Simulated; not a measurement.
# Al7P8H22 at 3 levels of theory: results, times and hardware

Al7P8H22 has 37 atoms, and is taken here with a charge of +1 and with spin multiplicity 3, which need not be its ground state. A run at the PBE0-D4/def2-TZVP level (687 basis functions) finished in 24 s, on one NVIDIA H100 GPU and 2 threads of an AMD EPYC 7R13 (Zen 3).

Neighbour distances: Al–P 2.37 to 2.45 Å, P–H 1.43 to 1.44 Å, Al–H 1.59 to 1.62 Å. Single points, computed with an electronic-structure code. Settings: no search from other starts. Each one ran with one NVIDIA H100 GPU and 2 threads of an AMD EPYC 7R13 (Zen 3).
- PBE-D4 (def2-TZVP, 687 functions; unrestricted; density fitting; started from an earlier run): 14 s; energy −4438.99559 hartree
- SVWN5 (cc-pVDZ, 380 functions; restricted open-shell; also forces): 16 s; energy −4423.43779 hartree
- PBE0-D4 (def2-TZVP, 687 functions; unrestricted; density fitting): 24 s; energy −4439.39842 hartree

No ratio to PBE-D4/def2-TZVP is drawn for PBE0-D4/def2-TZVP, since the runs differ in settings.

The PBE0-D4/def2-TZVP run was launched with `dft run in.yaml --threads 2 --pin off --events-out ev --progress --plain --max-ram 22528MiB --backend cuda --devices 0, --max-vram 18GiB`.

Times are wall-clock times, each measured once on a host shared with other jobs, which makes it rough. Other jobs may have used the GPU too. The times of the program are those of a development build of December 2026. The results hold for the settings shown, and need not be converged.
